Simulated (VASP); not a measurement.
# S at 3 levels of theory: results, times and hardware

The system is a crystal of composition S. A run at the PBE0 level (4 atoms, 2×2×4 k mesh) took 14 min in VASP, with 1 MPI rank on an AMD EPYC (Zen 3).

Cell: 4 atoms, space group P4_2/mnm, edges of 5.678, 5.678 and 2.950 Å, angles of 90°, 23.77 Å³ per atom. Single points with forces and stress, run with VASP 6.6.1. Settings: no spin polarisation.
- PBE (plane waves to 520 eV with PAW (S); 2×2×4 mesh): 12 s with 1 MPI rank on an Intel Xeon Platinum 8488C (Sapphire Rapids); no gap, pressure 3.9 GPa, largest force 0.547 eV/Å
- r²SCAN (plane waves to 550 eV with PAW (S); 4×4×8 mesh; also fields on a grid): 2.9 min with 1 MPI rank on an Intel Xeon (Emerald Rapids); no gap, pressure 0.9 GPa, largest force 0.211 eV/Å
- PBE0 (plane waves to 400 eV with PAW (S); 2×2×4 mesh): 14 min with 1 MPI rank on an AMD EPYC (Zen 3); no gap, pressure 1.1 GPa, largest force 0.272 eV/Å

No ratio to PBE is drawn for r²SCAN or PBE0, since the runs differ in hardware and settings. The times of r²SCAN and PBE0 include a first step with PBE, which took 39 s and 15 s.

Each step of the PBE0 run was launched with `mpirun -np 1 vasp_std > vasp.out`.

Times are wall-clock times, each measured once on a shared host, where other jobs can slow it. The 2×2×4 mesh is coarse, and a denser one would cost more. Results belong to these settings; their convergence is not shown here.
